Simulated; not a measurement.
# MgPt3: results and run times by method

The system is a crystal of composition MgPt3. A run at the PBE0 level (4 atoms, 6×6×6 k mesh) finished in 32 s, on 2 threads of an Intel Xeon 6975P-C (Granite Rapids). Every run below took under five minutes.

Starting cell: 4 atoms, space group Pm-3m, edges of 3.962 Å, angles of 90°, 15.55 Å³ per atom. Relaxations of cell and atoms, computed with an electronic-structure code. Settings: no spin polarisation.
- PBE-D3(BJ) (plane waves to 420 eV with PAW; 10×10×10 mesh): 3.1 min on 1 thread of an Arm Neoverse N1; relaxed volume 14.98 Å³/atom, no gap
- PBEsol (plane waves to 420 eV with PAW; 10×10×10 mesh): 2.7 min on 1 thread of an Arm Neoverse N1; relaxed volume 14.95 Å³/atom, no gap
- r²SCAN (plane waves to 500 eV with PAW; 12×12×12 mesh): 83 s on 1 thread of an Intel Xeon Platinum 8375C (Ice Lake); relaxed volume 15.16 Å³/atom, no gap

No ratio to PBE-D3(BJ) is drawn for r²SCAN, since the runs differ in hardware and settings.

The cell is the same as at the start above. Single points with forces, stress and populations, computed with an electronic-structure code. Settings: no spin polarisation.
- PBE (all-electron LAPW; 9×9×10 mesh; also bands on a path): 93 s on 2 threads of an AMD EPYC 7R43 (Zen 3); no gap, pressure 25.4 GPa
- PBE0 (plane waves to 420 eV with PAW; 6×6×6 mesh; also DOS and fields on a grid): 32 s on 2 threads of an Intel Xeon 6975P-C (Granite Rapids); no gap, pressure −6.0 GPa

No ratio is drawn from the two times, since the runs differ in hardware and settings.

The PBE0 run was launched with `dft run input.yaml --threads 2 --pin off --max-ram 5120MiB --backend cpu --events-out ev --progress --plain --runs-dir out`.

Each time is the wall time of a single run on a shared host, where other jobs can slow it. The times of the program are those of a development build of December 2026. The results hold for the settings shown, and need not be converged.
